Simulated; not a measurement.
What LDA and CCSD(T) cost for Pb2O3

Pb2O3 has 5 atoms, and is taken here as neutral and with spin multiplicity 1. A run at the CCSD(T)/def2-TZVPP level (193 basis functions) finished in 1.9 min, on 4 threads of an Arm Neoverse V2, building on an earlier run. Every run below took under five minutes.

Neighbour distances: Pb–Pb 3.30 Å, Pb–O 2.14 to 2.36 Å, O–O 1.51 Å. Single points, computed with an electronic-structure code. Settings: no search from other starts; core potential; started from an earlier run. Each run used 4 threads of an Arm Neoverse V2.

Method     Basis                       Energy (hartree)  Correlation energy (hartree)  HOMO–LUMO gap (eV)  Wall time  Notes
LDA        def2-TZVP (193 functions)   −609.44834        –                             2.73                0.90 s
BLYP-D4    def2-TZVP (193 functions)   −611.49873        –                             2.65                1.6 s
r²SCAN-D4  def2-TZVP (193 functions)   −611.60989        –                             3.13                3.0 s
BHLYP-D4   def2-TZVP (193 functions)   −611.15170        –                             6.78                2.5 s
PBE0-D4    def2-TZVP (193 functions)   −611.28232        –                             4.77                2.8 s
MP2        def2-TZVP (193 functions)   −609.83682        −1.54146                      –                   2.7 s      11 frozen orbitals
CCSD(T)    def2-TZVPP (193 functions)  −609.81199        −1.51662                      –                   1.9 min    11 frozen orbitals

No ratio to LDA/def2-TZVP is drawn for the higher levels, because of different settings or a start from an earlier run.

The CCSD(T)/def2-TZVPP run was launched with:
    dft run in.yaml --threads 4 --pin off --events-out ev --progress --plain --max-ram 4787MiB

Times are wall-clock times, each measured once on a host shared with other jobs, which makes it rough. The program was a development build of December 2026, and later builds may differ in speed. Results belong to these settings; their convergence is not shown here.
